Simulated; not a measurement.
C5H12S at 2 levels of theory: results, times and hardware

C5H12S has 18 atoms, and is taken here with a charge of −1 and with spin multiplicity 2. A run at the B97/x2c-TZVPPall level (365 basis functions) needed 6.5 s, on one NVIDIA H100 GPU and 2 threads of an AMD EPYC 7R13 (Zen 3). Every run below took under a minute.

Neighbour distances: C–S 1.84 Å, C–C 1.52 to 1.53 Å, S–H 1.34 Å, C–H 1.09 to 1.10 Å. Single point, computed with an electronic-structure code. Settings: x2c-TZVPPall (365 functions); unrestricted. B97 took 6.5 s on one NVIDIA H100 GPU and 2 threads of an AMD EPYC 7R13 (Zen 3). Result: energy −597.00578 hartree.

Another geometry was used too. Neighbour distances: C–S 1.77 Å, C–C 1.51 to 1.55 Å, S–H 1.30 Å, C–H 0.99 to 1.18 Å. The geometry need not be a minimum. Single point, computed with an electronic-structure code. Settings: aug-cc-pVDZ (250 functions); unrestricted. PBEsol took 52 s on 2 threads of an AMD EPYC 7R13 (Zen 3). Result: energy −593.95688 hartree.

The B97/x2c-TZVPPall run was launched with:
    dft run in.yaml --threads 2 --pin off --events-out ev --progress --plain --max-ram 31744MiB --backend cuda --devices 0, --max-vram 18GiB

Times are wall-clock times, each measured once on a host shared with other jobs, which makes it rough. Other jobs may have used the GPU too. The times of the program are those of a development build of December 2026. Unless noted, its times include a search for a lower state from other starts. Results belong to these settings; their convergence is not shown here.
